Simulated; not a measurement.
# What HF and r²SCAN cost for CAlOTe

CAlOTe (SMILES [O-][Al-2]1[C]#[Te+2]1) has 4 atoms, and is taken here with a charge of −1 and with spin multiplicity 1. A run at the r²SCAN-D4/def2-SVPD level (102 basis functions) took 3.6 s, on 1 thread of an Arm Neoverse V2. Every run below took under ten seconds.

Neighbour distances: Al–Te 2.89 Å, C–Te 2.09 Å, Al–O 1.60 Å, Al–C 1.95 Å. Single points, run with an electronic-structure code. Each one ran with 1 thread of an Arm Neoverse V2.
- r²SCAN-D4 (def2-SVPD, 102 functions; no search from other starts; core potential): 3.6 s; energy −623.61358 hartree
- HF (STO-3G, 46 functions): 0.58 s; energy −6897.09797 hartree

No ratio is drawn from the two times, since the runs differ in settings.

The r²SCAN-D4/def2-SVPD run was launched with `dft run input.yaml --threads 1 --pin off --max-ram 2610MiB --events-out events.jsonl --progress --plain --runs-dir runs`.

Each time is the wall time of a single run on a shared host, where other jobs can slow it. The program was a development build of December 2026, and later builds may differ in speed. Unless noted, its times include a search for a lower state from other starts. The results hold for the settings shown, and need not be converged.
